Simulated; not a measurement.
The cost of calculations on C5H11NO

C5H11NO has 18 atoms, and is taken here with a charge of +1 and with spin multiplicity 2. A run at the CCSD(T)/def2-TZVPP level (371 basis functions) finished in 2.4 min, on one NVIDIA H100 GPU and 2 threads of an AMD EPYC 7R13 (Zen 3).

Neighbour distances: C–O 1.22 Å, C–N 1.36 to 1.44 Å, C–C 1.51 to 1.52 Å, C–H 1.09 to 1.10 Å. Single points, computed with an electronic-structure code. Settings: unrestricted. Each one ran with one NVIDIA H100 GPU and 2 threads of an AMD EPYC 7R13 (Zen 3).

Method     Basis                       Energy (hartree)  Correlation energy (hartree)  Wall time  Notes
PBE-D4     def2-TZVPP (371 functions)  −326.54628        –                             8.5 s
r²SCAN-D4  def2-TZVPP (371 functions)  −326.76341        –                             9.5 s
B3LYP-D4   def2-TZVPP (371 functions)  −326.97281        –                             8.5 s
PBE0-D4    def2-TZVPP (371 functions)  −326.56987        –                             10 s
ωB97M-V    def2-TZVPP (371 functions)  −326.78950        –                             9.5 s
B2PLYP     def2-TZVPP (371 functions)  −326.65968        –                             8.5 s      7 frozen orbitals
MP2        def2-QZVPP (729 functions)  −326.23268        −1.30592                      13 s       7 frozen orbitals
CCSD(T)    def2-TZVPP (371 functions)  −326.26865        −1.35691                      2.4 min    7 frozen orbitals

No ratio to PBE-D4/def2-TZVPP is drawn for the higher levels, because of different settings or searches for a lower state. ⟨S²⟩ of the unrestricted determinant reaches 0.98, against 0.75 for a pure spin state.

The CCSD(T)/def2-TZVPP run was launched with:
    dft run in.yaml --threads 2 --pin off --events-out ev --progress --plain --max-ram 32768MiB --backend cuda --devices 0, --max-vram 18GiB

Each time is the wall time of a single run on a host shared with other jobs, which makes it rough. Other jobs may have used the GPU too. The program was a development build of December 2026, and later builds may differ in speed. Unless noted, its times include a search for a lower state from other starts. Results belong to these settings; their convergence is not shown here.
